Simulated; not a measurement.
# The cost of calculations on CH6BGa

CH6BGa has 9 atoms, and is taken here with a charge of +1 and with spin multiplicity 2. A run at the CCSD(T)/def2-TZVPP level (194 basis functions) needed 9.0 s, on one NVIDIA H100 GPU and 2 threads of an AMD EPYC 7R13 (Zen 3). Every run below took under a minute.

Neighbour distances include: Ga–B 2.08 Å, B–C 1.56 Å, Ga–H 1.58 Å, C–H 1.09 to 1.10 Å. Single points, run with an electronic-structure code. Settings: unrestricted.

| Method | Basis | Energy (hartree) | Correlation energy (hartree) | Wall time | Hardware | Notes |
| --- | --- | --- | --- | --- | --- | --- |
| PBE-D4 | def2-TZVPP (194 functions) | −1990.66159 | – | 4.3 s | 2 threads, AMD EPYC 7R13 (Zen 3) |  |
| r²SCAN-D4 | def2-TZVPP (194 functions) | −1991.00172 | – | 10 s | 2 threads, AMD EPYC 7R13 (Zen 3) |  |
| B3LYP-D4 | def2-TZVPP (194 functions) | −1991.12594 | – | 6.5 s | 2 threads, AMD EPYC 7R13 (Zen 3) |  |
| PBE0-D4 | def2-TZVPP (194 functions) | −1990.71327 | – | 6.0 s | 2 threads, AMD EPYC 7R13 (Zen 3) |  |
| ωB97M-V | def2-TZVPP (194 functions) | −1990.89113 | – | 17 s | 2 threads, AMD EPYC 7R13 (Zen 3) |  |
| B2PLYP | def2-TZVPP (194 functions) | −1990.61406 | – | 14 s | 2 threads, AMD EPYC 7R13 (Zen 3) | 11 frozen orbitals |
| MP2 | def2-QZVPP (383 functions) | −1989.74460 | −0.74365 | 13 s | 1 × NVIDIA H100 + 2 threads, AMD EPYC 7R13 (Zen 3) | 11 frozen orbitals |
| CCSD(T) | def2-TZVPP (194 functions) | −1989.49385 | −0.53745 | 9.0 s | 1 × NVIDIA H100 + 2 threads, AMD EPYC 7R13 (Zen 3) | 11 frozen orbitals |

No ratio to PBE-D4/def2-TZVPP is drawn for the higher levels, because of different hardware or settings or searches for a lower state.

The CCSD(T)/def2-TZVPP run was launched with `dft run in.yaml --threads 2 --pin off --events-out ev --progress --plain --max-ram 22528MiB --backend cuda --devices 0, --max-vram 18GiB`.

Each time is the wall time of a single run on a shared host, where other jobs can slow it. Other jobs may have used the GPU too. The times of the program are those of a development build of December 2026. Unless noted, its times include a search for a lower state from other starts. Results belong to these settings; their convergence is not shown here.
